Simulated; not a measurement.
# Timings for Si2H2ClF2: r²SCAN, CCSD(T) and more

Si2H2ClF2 (SMILES F[SiH](F)[SiH]Cl) has 7 atoms, and is taken here as neutral and with spin multiplicity 2. A run at the CCSD(T)/def2-SVP level (92 basis functions) took 11 s, on 2 threads of an Intel Xeon Platinum 8375C (Ice Lake).

Neighbour distances: Si–Cl 2.09 Å, Si–Si 2.35 Å, Si–F 1.61 Å, Si–H 1.48 to 1.49 Å. Single points, computed with an electronic-structure code. Settings: unrestricted. Hardware for each run: 2 threads of an Intel Xeon Platinum 8375C (Ice Lake).

| Method | Basis | Energy (hartree) | Correlation energy (hartree) | Dipole (D) | Wall time | Notes |
| --- | --- | --- | --- | --- | --- | --- |
| PBE0 | def2-TZVPD (230 functions) | −1239.74966 | – | 1.07 | 9.6 s | also forces |
| MP2 | def2-TZVPP (216 functions) | −1238.58106 | −0.89645 | – | 5.4 s | 17 frozen orbitals |
| CCSD(T) | def2-SVP (92 functions) | −1237.76799 | −0.72093 | – | 11 s | 17 frozen orbitals |

No ratio to PBE0/def2-TZVPD is drawn for MP2/def2-TZVPP or CCSD(T)/def2-SVP, since the runs differ in settings.

Another geometry was used too. Neighbour distances: Si–Cl 2.03 Å, Si–Si 2.28 Å, Si–F 1.60 to 1.61 Å, Si–H 1.45 to 1.47 Å. Single point, run with an electronic-structure code. Settings: def2-SVP (92 functions); unrestricted; no search from other starts. r²SCAN-D4 took 2.1 s on 2 threads of an Intel Xeon Platinum 8375C (Ice Lake). Result: energy −1239.53618 hartree.

The CCSD(T)/def2-SVP run was launched with `dft run input.yaml --threads 2 --pin off --max-ram 4350MiB --events-out events.jsonl --progress --plain --runs-dir runs`.

Each time is the wall time of a single run on a host shared with other jobs, which makes it rough. The times of the program are those of a development build of December 2026. Unless noted, its times include a search for a lower state from other starts. Results belong to these settings; their convergence is not shown here.
